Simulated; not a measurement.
# Timings for SiN2H4Cl2: PBE, PBE0 and more

SiN2H4Cl2 has 9 atoms, and is taken here as neutral and with spin multiplicity 3, which need not be its ground state. A run at the PBE0-D4/def2-TZVP level (197 basis functions) finished in 6.0 s, on 4 threads of an Arm Neoverse V2.

Neighbour distances: Si–Cl 2.09 Å, Si–N 1.72 Å, N–H 1.02 Å. Single points, computed with an electronic-structure code. Settings: def2-TZVP (197 functions); unrestricted; no search from other starts. Each run used 4 threads of an Arm Neoverse V2.

| Method | Energy (hartree) | Wall time | Notes |
| --- | --- | --- | --- |
| PBE-D4 | −1321.20356 | 3.4 s | started from an earlier run |
| r²SCAN-D4 | −1321.69607 | 14 s | started from an earlier run |
| PBE0-D4 | −1321.28980 | 6.0 s |  |

No ratio to PBE-D4 is drawn for r²SCAN-D4 or PBE0-D4, because of different settings or a start from an earlier run.

The PBE0-D4 run was launched with `dft run in.yaml --threads 4 --pin off --events-out ev --progress --plain --max-ram 3916MiB`.

Times are wall-clock times, each measured once on a shared host, where other jobs can slow it. The times of the program are those of a development build of December 2026. The results hold for the settings shown, and need not be converged.
